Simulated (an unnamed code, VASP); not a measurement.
# What HSE06 cost for B31As33

The system is a supercell of composition B31As33 with a charge of −2 per cell. A run at the HSE06 level (64 atoms, 1×1×1 shifted k mesh) took 54 s in the unnamed code, on one NVIDIA GB300 GPU and 8 threads of an Arm Neoverse V2.

Cell: 64 atoms, edges of 9.536 Å, angles of 90°, 13.55 Å³ per atom. Single point with forces, populations and analysis of states, run with the unnamed code. Settings: plane waves to 420 eV with PAW; a 1×1×1 shifted k mesh; spin-polarised; symmetry off. HSE06 took 54 s on one NVIDIA GB300 GPU and 8 threads of an Arm Neoverse V2. Result: largest force 0.212 eV/Å.

At one k point in this cell, the results of HSE06 may be off.

Cell: 64 atoms, edges of 9.536 Å, angles of 90°, 13.55 Å³ per atom. Its atoms' positions may differ from those above. Single point with forces and stress, computed with VASP 6.6.1. Settings: plane waves to 420 eV with PAW (As, B); a 1×1×1 shifted k mesh; no spin polarisation; symmetry off; PBEsol. Result: largest force 0.551 eV/Å.

The forces show that the atoms are well away from equilibrium.

The HSE06 run was launched with `dft run in.yaml --threads 8 --pin off --max-ram 118750MiB --runs-dir r --events-out ev --progress --plain --backend cuda --devices 0,`.

Each time is the wall time of a single run on a shared host, where other jobs can slow it. Other jobs may have used the GPU too. The times of the unnamed code are those of a development build of December 2026. With spin, its times can include a search for a lower state. The results hold for the settings shown, and need not be converged.
